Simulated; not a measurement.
# How long does r²SCAN take for CHBF2O?

CHBF2O (SMILES [CH]OB(F)F) has 6 atoms, and is taken here as neutral and with spin multiplicity 3, which need not be its ground state. A run at the r²SCAN-D4/def2-SVP level (75 basis functions) took 2.4 s, on 2 threads of an Intel Xeon at 2.5 GHz (Skylake/Cascade Lake). Every run below took under ten seconds.

Neighbour distances: C–O 1.30 Å, B–F 1.32 to 1.33 Å, B–O 1.32 Å, C–H 1.07 Å. Single points, run with an electronic-structure code. Settings: unrestricted. Each one ran with 2 threads of an Intel Xeon at 2.5 GHz (Skylake/Cascade Lake).
- r²SCAN-D4 (def2-SVP, 75 functions; no search from other starts): 2.4 s; energy −338.07685 hartree
- HF (STO-3G, 26 functions): 0.40 s; energy −332.33798 hartree

No cost ratio is given, since the runs differ in settings.

The r²SCAN-D4/def2-SVP run was launched with `dft run input.yaml --threads 2 --pin off --max-ram 4350MiB --events-out events.jsonl --progress --plain --runs-dir runs`.

Each time is the wall time of a single run on a host shared with other jobs, which makes it rough. The program was a development build of December 2026, and later builds may differ in speed. Unless noted, its times include a search for a lower state from other starts. Results belong to these settings; their convergence is not shown here.
